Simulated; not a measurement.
# How long does CCSD(T) take for Cu2Sn?

Cu2Sn has 3 atoms, and is taken here as neutral and with spin multiplicity 1. A run at the CCSD(T)/def2-TZVPP level (178 basis functions) needed 29 s, on 4 threads of an Arm Neoverse V1, building on an earlier run.

Neighbour distances: Cu–Sn 2.49 Å, Cu–Cu 2.56 Å. Single points, run with an electronic-structure code. Settings: no search from other starts; core potential; started from an earlier run. Hardware for each run: 4 threads of an Arm Neoverse V1.

| Method | Basis | Energy (hartree) | Correlation energy (hartree) | HOMO–LUMO gap (eV) | Dipole (D) | Wall time | Notes |
| --- | --- | --- | --- | --- | --- | --- | --- |
| BLYP-D4 | def2-TZVP (140 functions) | −3495.55825 | – | 0.59 | – | 1.5 s |  |
| PBE-D4 | def2-TZVP (140 functions) | −3494.91604 | – | 0.64 | – | 1.6 s |  |
| B97M-V | def2-TZVP (140 functions) | −3494.69965 | – | 0.66 | – | 7.0 s |  |
| r²SCAN-D4 | def2-TZVP (140 functions) | −3495.43644 | – | 0.86 | – | 3.4 s |  |
| HF | def2-TZVP (140 functions) | −3491.21526 | – | 6.00 | – | 1.8 s |  |
| B3LYP-D4 | def2-TZVP (140 functions) | −3495.56243 | – | 1.71 | – | 2.6 s |  |
| PBE0-D4 | def2-TZVP (140 functions) | −3494.89583 | – | 2.05 | 1.30 | 3.3 s | also forces |
| ωB97X-V | def2-TZVP (140 functions) | −3495.01231 | – | 5.77 | – | 7.0 s |  |
| MP2 | def2-TZVP (140 functions) | −3492.39534 | −1.18008 | – | – | 2.8 s | 22 frozen orbitals |
| RPA@PBE | def2-TZVP (140 functions) | −3492.59233 | −1.50485 | – | – | 3.9 s | 22 frozen orbitals |
| CCSD(T) | def2-TZVPP (178 functions) | −3492.46973 | −1.25346 | – | – | 29 s | 22 frozen orbitals |

No ratio to PBE-D4/def2-TZVP is drawn for the higher levels, because of different settings or a start from an earlier run.

The CCSD(T)/def2-TZVPP run was launched with `dft run in.yaml --threads 4 --pin off --events-out ev --progress --plain --max-ram 3916MiB`.

Each time is the wall time of a single run on a shared host, where other jobs can slow it. The program was a development build of December 2026, and later builds may differ in speed. The results hold for the settings shown, and need not be converged.
